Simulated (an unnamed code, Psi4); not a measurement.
# The cost of calculations on CH3Mg

CH3Mg has 5 atoms, and is taken here with a charge of +1 and with spin multiplicity 1. A run at the CCSD(T)/def2-TZVPP level (105 basis functions) finished in 1.9 s in the unnamed code, on 2 threads of an Arm Neoverse V2.

Neighbour distances: Mg–C 2.06 Å, C–H 1.09 Å. Single points, computed with the unnamed code. Settings: def2-TZVPP (105 functions). Each one ran with 2 threads of an Arm Neoverse V2.

| Method | Energy (hartree) | Correlation energy (hartree) | HOMO–LUMO gap (eV) | Wall time | Notes |
| --- | --- | --- | --- | --- | --- |
| PBE-D4 | −239.53769 | – | – | 0.70 s |  |
| r²SCAN-D4 | −239.66266 | – | – | 1.6 s |  |
| B3LYP-D4 | −239.74661 | – | – | 1.0 s |  |
| PBE0-D4 | −239.56109 | – | 4.59 | 0.75 s |  |
| ωB97M-V | −239.67793 | – | – | 3.1 s |  |
| CCSD(T) | −239.36960 | −0.40068 | – | 1.9 s | 2 frozen orbitals |

At the same numerical settings on the same kind of machine, ωB97M-V took about 2.0 times as long as r²SCAN-D4, and CCSD(T) about 1.3 times. No ratio to r²SCAN-D4 is drawn for PBE0-D4, because of a very short run.

Another geometry was used too. Neighbour distances: Mg–C 2.12 Å, C–H 1.09 Å. Single point with forces, run with Psi4 1.11. Settings: cc-pCVDZ (60 functions); unrestricted; MP2 (no frozen orbitals). Result: energy −239.33468 hartree, correlation energy −0.37972 hartree.

The CCSD(T)/def2-TZVPP run was launched with `dft run in.yaml --threads 2 --pin off --events-out ev --progress --plain --max-ram 4352MiB`.

Each time is the wall time of a single run on a host shared with other jobs, which makes it rough. The unnamed code was a development build of December 2026, and later builds may differ in speed. Unless noted, its times include a search for a lower state from other starts. Results belong to these settings; their convergence is not shown here.
